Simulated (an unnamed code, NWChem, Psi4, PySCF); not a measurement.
# C4H8O at 19 levels of theory: results, times and hardware

C4H8O (SMILES CCCC=O) has 13 atoms, and is taken here as neutral and with spin multiplicity 1. A run at the CCSD(T)/def2-TZVPP level (267 basis functions) needed 3.3 min in the unnamed code, on 4 threads of an Arm Neoverse V2.

Neighbour distances: C–O 1.20 Å, C–C 1.50 to 1.52 Å, C–H 1.09 to 1.11 Å. Single points, run with the unnamed code. Each one ran with 4 threads of an Arm Neoverse V2.

| Method | Basis | Energy (hartree) | Correlation energy (hartree) | HOMO–LUMO gap (eV) | Dipole (D) | Wall time | Notes |
| --- | --- | --- | --- | --- | --- | --- | --- |
| LDA | def2-TZVPP (267 functions) | −230.51878 | – | 3.90 | – | 1.2 s |  |
| revPBE-D4 | def2-TZVPP (267 functions) | −232.50533 | – | 4.06 | – | 1.9 s |  |
| B97M-V | def2-TZVPP (267 functions) | −232.53048 | – | 4.88 | – | 8.5 s |  |
| r²SCAN-D4 | def2-TZVPP (267 functions) | −232.41312 | – | 4.58 | 2.62 | 4.4 s | also forces |
| HSE06-D4 | def2-TZVPP (267 functions) | −232.26538 | – | 6.03 | – | 2.7 s |  |
| PBE0-D4 | def2-TZVPP (267 functions) | −232.27913 | – | 6.83 | – | 2.5 s |  |
| ωB97X-V | def2-TZVPP (267 functions) | −232.47884 | – | 11.73 | – | 7.0 s |  |
| B2PLYP | def2-TZVPP (267 functions) | −232.35019 | – | – | – | 5.5 s | 5 frozen orbitals |
| MP2 | def2-QZVPP (525 functions) | −232.06359 | −0.97345 | – | – | 28 s | 5 frozen orbitals |
| RPA@PBE | def2-TZVPP (267 functions) | −232.52196 | −1.49398 | – | – | 6.0 s | 5 frozen orbitals |
| CCSD(T) | def2-TZVPP (267 functions) | −232.07136 | −0.99199 | – | – | 3.3 min | 5 frozen orbitals |

On like hardware and at like settings, B2PLYP/def2-TZVPP took about 4.6 times as long as LDA/def2-TZVPP, RPA@PBE/def2-TZVPP about 5.0 times and CCSD(T)/def2-TZVPP about 160 times. No ratio to LDA/def2-TZVPP is drawn for r²SCAN-D4/def2-TZVPP or MP2/def2-QZVPP, since the runs differ in settings.

Neighbour distances: C–O 1.20 Å, C–C 1.50 to 1.52 Å, C–H 1.09 to 1.11 Å. Single points, run with Psi4 1.11. Settings: 6-31G* (86 functions).

| Method | Energy (hartree) | Correlation energy (hartree) | HOMO–LUMO gap (eV) | Dipole (D) | Hardware | Notes |
| --- | --- | --- | --- | --- | --- | --- |
| PBE | −232.14686 | – | 4.07 | 2.31 | 1 thread, AMD EPYC 9R45 (Zen 5) | also forces |
| r²SCAN | −232.30703 | – | 4.64 | 2.45 | 1 thread, AMD EPYC 9R14 (Zen 4) | also forces |
| HF | −230.98419 | – | 15.62 | 2.85 | 1 thread, AMD EPYC 9R45 (Zen 5) |  |
| B3LYP | −232.45365 | – | 6.42 | 2.42 | 1 thread, AMD EPYC 9R14 (Zen 4) | also forces |
| DSD-PBEP86 | −231.92694 | – | – | – | 1 thread, Intel Xeon Platinum 8488C (Sapphire Rapids) | 5 frozen orbitals; density fitting for correlation |
| MP2 | −231.67018 | −0.68599 | – | – | 1 thread, AMD EPYC 9R45 (Zen 5) | 5 frozen orbitals |
| MP3 | −231.70549 | −0.72130 | – | – | 1 thread, Intel Xeon Platinum 8488C (Sapphire Rapids) | 5 frozen orbitals |
| CCSD(T) | −231.74084 | −0.75665 | – | – | 1 thread, AMD EPYC 9R45 (Zen 5) | 5 frozen orbitals |

MP2 gives 91 % of the correlation energy of CCSD(T).

The geometry is the same as just above. Single points, computed with NWChem 7.3.0.

| Method | Basis | Energy (hartree) | Correlation energy (hartree) | HOMO–LUMO gap (eV) | Dipole (D) | Hardware | Notes |
| --- | --- | --- | --- | --- | --- | --- | --- |
| PBE | 6-31G* (86 functions) | −232.14686 | – | 4.07 | 2.31 | 1 thread, Intel Xeon Platinum 8488C (Sapphire Rapids) | also forces |
| r²SCAN | 6-31G** (110 functions) | −232.32082 | – | – | 2.44 | 1 thread, AMD EPYC 7R43 (Zen 3) |  |
| ωB97X | 6-31G** (110 functions) | −232.40422 | – | – | 2.49 | 1 thread, AMD EPYC 7R43 (Zen 3) |  |
| B2PLYP | 6-31G* (86 functions) | −232.18149 | – | – | – | 1 thread, Intel Xeon Platinum 8488C (Sapphire Rapids) | 5 frozen orbitals |
| MP2 | 6-31G** (110 functions) | −231.73462 | −0.73709 | – | – | 1 thread, Intel Xeon Platinum 8488C (Sapphire Rapids) | 5 frozen orbitals; also forces |
| MP3 | 6-31G* (86 functions) | −231.70549 | −0.72130 | – | – | 1 thread, Intel Xeon Platinum 8488C (Sapphire Rapids) | 5 frozen orbitals |
| CCSD(T) | 6-31G* (86 functions) | −231.74084 | −0.75665 | – | – | 1 thread, Intel Xeon Platinum 8488C (Sapphire Rapids) | 5 frozen orbitals |

The geometry is the same as just above. Single points, run with PySCF 2.14.0. Settings: 6-31G* (86 functions). Each one ran with 1 thread of an Intel Xeon at 2.7 GHz.

| Method | Energy (hartree) | Correlation energy (hartree) | HOMO–LUMO gap (eV) | Dipole (D) | Notes |
| --- | --- | --- | --- | --- | --- |
| PBE | −232.14686 | – | 4.07 | 2.31 |  |
| r²SCAN | −232.30702 | – | 4.64 | 2.45 |  |
| PBE0 | −232.17701 | – | 6.94 | 2.47 |  |
| B2PLYP | −232.18149 | – | – | – | 5 frozen orbitals |
| CCSD(T) | −231.74084 | −0.75665 | – | – | 5 frozen orbitals |

The CCSD(T)/def2-TZVPP run was launched with `dft run in.yaml --threads 4 --pin off --events-out ev --progress --plain --max-ram 10444MiB`.

Times are wall-clock times, each measured once on a shared host, where other jobs can slow it. The unnamed code was a development build of December 2026, and later builds may differ in speed. Unless noted, its times include a search for a lower state from other starts. Results belong to these settings; their convergence is not shown here.
